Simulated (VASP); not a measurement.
# What PBE and r²SCAN cost for Cd

The system is a crystal of composition Cd. A relaxation of cell and atoms at the r²SCAN level (2 atoms, 5×5×5 k mesh) finished in 16 min in VASP, with 1 MPI rank on an AMD EPYC 7R43 (Zen 3).

Starting cell: 2 atoms, space group Fd-3m, edges of 4.299 Å, angles of 60°, 28.09 Å³ per atom. Relaxations of cell and atoms, computed with VASP 6.6.1. Settings: no spin polarisation.
- PBE (plane waves to 630 eV with PAW (Cd_sv_GW); 6×6×6 mesh): 1.9 min with 1 MPI rank on an Intel Xeon Platinum 8488C (Sapphire Rapids); relaxed volume 35.47 Å³/atom, no gap
- PBEsol (plane waves to 600 eV with PAW (Cd); 12×12×12 mesh): 60 s with 1 MPI rank on an Intel Xeon 6975P-C (Granite Rapids); relaxed volume 33.99 Å³/atom, no gap
- r²SCAN (plane waves to 600 eV with PAW (Cd_sv_GW); 5×5×5 mesh): 16 min with 1 MPI rank on an AMD EPYC 7R43 (Zen 3); relaxed volume 32.10 Å³/atom, no gap

No ratio to PBE is drawn for r²SCAN, since the runs differ in hardware and settings. The time of r²SCAN includes a first relaxation with PBE, which took 1.7 min.

Each step of the r²SCAN run was launched with `mpirun -np 1 vasp_std > vasp.out`.

Times are wall-clock times, each measured once on a shared host, where other jobs can slow it. Results belong to these settings; their convergence is not shown here.
